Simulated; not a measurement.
# What PBE and PBE-QIDH cost for NbCl4

NbCl4 has 5 atoms, and is taken here with a charge of +1 and with spin multiplicity 1. A run at the PBE-QIDH/def2-TZVP level (188 basis functions) finished in 6.0 s, on 4 threads of an Arm Neoverse V1, building on an earlier run. Every run below took under ten seconds.

Neighbour distances: Nb–Cl 2.29 Å. Single points, run with an electronic-structure code. Settings: def2-TZVP (188 functions); no search from other starts; core potential. Each run used 4 threads of an Arm Neoverse V1.

| Method | Energy (hartree) | HOMO–LUMO gap (eV) | Wall time | Notes |
| --- | --- | --- | --- | --- |
| PBE-D4 | −1897.08928 | 3.14 | 2.0 s | started from an earlier run |
| PBE0-D4 | −1897.17127 | 5.04 | 3.0 s |  |
| PBE-QIDH | −1896.73907 | – | 6.0 s | 20 frozen orbitals; started from an earlier run |

No ratio to PBE-D4 is drawn for PBE0-D4 or PBE-QIDH, because of different settings or a start from an earlier run.

The PBE-QIDH run was launched with `dft run in.yaml --threads 4 --pin off --events-out ev --progress --plain --max-ram 4787MiB`.

Each time is the wall time of a single run on a host shared with other jobs, which makes it rough. The times of the program are those of a development build of December 2026. Results belong to these settings; their convergence is not shown here.
